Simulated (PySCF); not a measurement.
# The cost of calculations on CH3GeO2S

CH3GeO2S (SMILES O=[C]([O-])[GeH2][SH]) has 8 atoms, and is taken here with a charge of −1 and with spin multiplicity 1. A TDDFT calculation at the PBE0/def2-SVPD level (155 basis functions) finished in 15 s in PySCF, on 1 thread of an Arm Neoverse V2. Every run below took under a minute.

Neighbour distances include: Ge–S 2.31 Å, Ge–C 2.37 Å, C–O 1.19 Å, Ge–H 1.61 to 1.62 Å. TDDFT calculations with polarisability, computed with PySCF 2.14.0 (with in-house routines). Settings: density fitting. Each run used 1 thread of an Arm Neoverse V2.

| Method | Basis | Lowest singlet excitation (eV) | HOMO–LUMO gap (eV) | Wall time | Notes |
| --- | --- | --- | --- | --- | --- |
| OPBE | pcSseg-1 (131 functions) | 4.98 | 4.36 | 12 s | 1 singlet |
| PBE0 | def2-SVPD (155 functions) | 4.68 | 5.52 | 15 s | 6 singlets and 2 triplets |
| WP04 | aug-cc-pVDZ (159 functions) | 4.79 | 4.76 | 10 s | 1 singlet; Tamm–Dancoff |

No ratio to OPBE/pcSseg-1 is drawn for PBE0/def2-SVPD or WP04/aug-cc-pVDZ, since the runs differ in settings.

Each time is the wall time of a single run on a shared host, where other jobs can slow it. The results hold for the settings shown, and need not be converged.
